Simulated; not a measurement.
# How long does HSE06 take for Ba4Hf3ZrO12?

The system is a periodic cell of composition Ba4Hf3ZrO12. A run at the HSE06 level (40 atoms, 1×1×1 k mesh) finished in 1.9 min, on 7 threads of an Arm Neoverse V2. Every run below took under five minutes.

Cell: 40 atoms, edges of 8.326 Å, angles of 90°, 14.43 Å³ per atom. Single point with forces, populations and analysis of states, run with an electronic-structure code. Settings: plane waves to 420 eV with PAW; a 1×1×1 k mesh; no spin polarisation. HSE06 took 1.9 min on 7 threads of an Arm Neoverse V2. Result: gap 4.89 eV, largest force 0.120 eV/Å.

Starting cell: 40 atoms, space group P1, edges of 8.330 Å, angles of 90°, 14.45 Å³ per atom. Relaxation of the atoms and part of the cell, run with an electronic-structure code. Further output: populations. Settings: plane waves to 420 eV with PAW; a 1×1×1 shifted k mesh; no spin polarisation; symmetry off. PBEsol took 32 s on 7 threads of an Arm Neoverse V2. Result: relaxed volume 14.43 Å³/atom, gap 4.27 eV.

The HSE06 run was launched with `dft run in.yaml --threads 7 --pin off --max-ram 13300MiB --runs-dir r --events-out ev --progress --plain`.

Times are wall-clock times, each measured once on a shared host, where other jobs can slow it. The times of the program are those of a development build of December 2026. Gaps are read on the k mesh, which can miss the band edges. The 1×1×1 mesh is coarse, and a denser one would cost more. Results belong to these settings; their convergence is not shown here.
